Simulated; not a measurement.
# What PBE and PBE0 cost for C9H8O

C9H8O (SMILES O=C1Cc2ccccc2C1) has 18 atoms, and is taken here as neutral and with spin multiplicity 1. A geometry optimisation at the PBE0-D4/def2-TZVP level (358 basis functions) took 91 s, on 8 threads of an Intel Xeon at 2.5 GHz (Skylake/Cascade Lake). Every run below took under five minutes.

Neighbour distances at the start: C–O 1.21 Å, C–C 1.40 to 1.54 Å, C–H 1.10 to 1.11 Å. Geometry optimisation, run with an electronic-structure code. Settings: def2-TZVP (358 functions). PBE0-D4 took 91 s on 8 threads of an Intel Xeon at 2.5 GHz (Skylake/Cascade Lake). Result: energy −422.67879 hartree, dipole 2.69 D.

Neighbour distances at the start: C–O 1.20 Å, C–C 1.38 to 1.52 Å, C–H 1.08 to 1.09 Å. Geometry optimisation, computed with an electronic-structure code. Settings: def2-SVP (180 functions). PBE-D4 took 22 s on 8 threads of an Intel Xeon at 2.5 GHz (Skylake/Cascade Lake). Result: energy −422.19390 hartree, dipole 2.24 D.

The PBE0-D4/def2-TZVP run was launched with `dft run input.yaml --threads 8 --pin off --max-ram 22528MiB --backend cpu --events-out ev --progress --plain --runs-dir out`.

Times are wall-clock times, each measured once on a host shared with other jobs, which makes it rough. The program was a development build of December 2026, and later builds may differ in speed. Unless noted, its times include a search for a lower state from other starts. The results hold for the settings shown, and need not be converged.
